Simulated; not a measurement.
# What PBE and CCSD(T) cost for ZrN3

ZrN3 has 4 atoms, and is taken here as neutral and with spin multiplicity 8, which need not be its ground state. A run at the CCSD(T)/def2-SVP level (73 basis functions) finished in 8.5 min, on 1 thread of an AMD EPYC 7R13 (Zen 3).

Neighbour distances: Zr–N 1.82 to 2.06 Å. Single points, computed with an electronic-structure code. Settings: def2-SVP (73 functions); unrestricted; core potential. Hardware for each run: 1 thread of an AMD EPYC 7R13 (Zen 3).

| Method | Energy (hartree) | Correlation energy (hartree) | Wall time | Notes |
| --- | --- | --- | --- | --- |
| PBE | −210.61603 | – | 17 s |  |
| r²SCAN | −210.72696 | – | 41 s |  |
| HF | −209.47894 | – | 20 s |  |
| B3LYP | −210.78864 | – | 8.5 s |  |
| PBE0 | −210.57090 | – | 11 s |  |
| ωB97M-V | −210.61966 | – | 72 s |  |
| B2PLYP | −210.44262 | – | 47 s | 7 frozen orbitals |
| RPA@PBE | −210.16083 | −0.81853 | 20 s | 7 frozen orbitals |
| CCSD(T) | −209.92529 | −0.45843 | 8.5 min | 7 frozen orbitals |

No ratio to PBE is drawn for the higher levels, because of searches for a lower state. Some correlated runs don't start from the lowest Hartree–Fock determinant. ⟨S²⟩ of the unrestricted determinant reaches 16.01, against 15.75 for a pure spin state. The T1 diagnostic reaches 0.070, so coupled cluster is less dependable here than usual.

The CCSD(T) run was launched with `dft run in.yaml --threads 1 --pin off --events-out ev --progress --plain --max-ram 4096MiB --backend cpu`.

Times are wall-clock times, each measured once on a shared host, where other jobs can slow it. The program was a development build of December 2026, and later builds may differ in speed. Unless noted, its times include a search for a lower state from other starts. Results belong to these settings; their convergence is not shown here.
